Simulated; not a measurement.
# What HF and r²SCAN cost for BSiH3ClF

BSiH3ClF has 7 atoms, and is taken here as neutral and with spin multiplicity 1. A run at the r²SCAN-D4/def2-SVP level (79 basis functions) needed 4.5 s, on 1 thread of an AMD EPYC (Zen 3).

Neighbour distances include: Si–Cl 2.25 Å, Si–F 1.62 Å, B–Cl 1.99 Å, B–Si 1.92 Å. Single points, run with an electronic-structure code. Hardware for each run: 1 thread of an AMD EPYC (Zen 3).
- r²SCAN-D4 (def2-SVP, 79 functions; no search from other starts): 4.5 s; energy −875.78957 hartree
- HF (STO-3G, 31 functions): 0.82 s; energy −864.36876 hartree

No cost ratio is given, since the runs differ in settings.

The r²SCAN-D4/def2-SVP run was launched with `dft run input.yaml --threads 1 --pin off --max-ram 2610MiB --events-out events.jsonl --progress --plain --runs-dir runs`.

Times are wall-clock times, each measured once on a shared host, where other jobs can slow it. The times of the program are those of a development build of December 2026. Unless noted, its times include a search for a lower state from other starts. Results belong to these settings; their convergence is not shown here.
